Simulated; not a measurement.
# The cost of calculations on Si2NH5S

Si2NH5S (SMILES N[Si](=[SiH2])S) has 9 atoms, and is taken here as neutral and with spin multiplicity 1. A geometry optimisation at the B3LYP-D4/def2-SVP level (93 basis functions) needed 33 s, on 2 threads of an Arm Neoverse V1. Every run below took under a minute.

Neighbour distances at the start include: Si–S 2.19 Å, Si–Si 2.23 Å, Si–N 1.72 Å, S–H 1.32 Å. Geometry optimisations, run with an electronic-structure code. Settings: def2-SVP (93 functions).

| Method | Energy (hartree) | Dipole (D) | Wall time | Hardware |
| --- | --- | --- | --- | --- |
| PBE-D4 | −1034.06096 | 4.72 | 37 s | 2 threads, Arm Neoverse N1 |
| B3LYP-D4 | −1034.65944 | 4.78 | 33 s | 2 threads, Arm Neoverse V1 |
| PBE0-D4 | −1034.14958 | 4.99 | 34 s | 1 thread, Intel Xeon 6975P-C (Granite Rapids) |

No ratio to PBE-D4 is drawn for B3LYP-D4 or PBE0-D4, since the runs differ in hardware or settings.

The B3LYP-D4 run was launched with `dft run input.yaml --threads 2 --pin off --max-ram 3072MiB --backend cpu --events-out ev --progress --plain --runs-dir out`.

Each time is the wall time of a single run on a host shared with other jobs, which makes it rough. The times of the program are those of a development build of December 2026. Unless noted, its times include a search for a lower state from other starts. The results hold for the settings shown, and need not be converged.
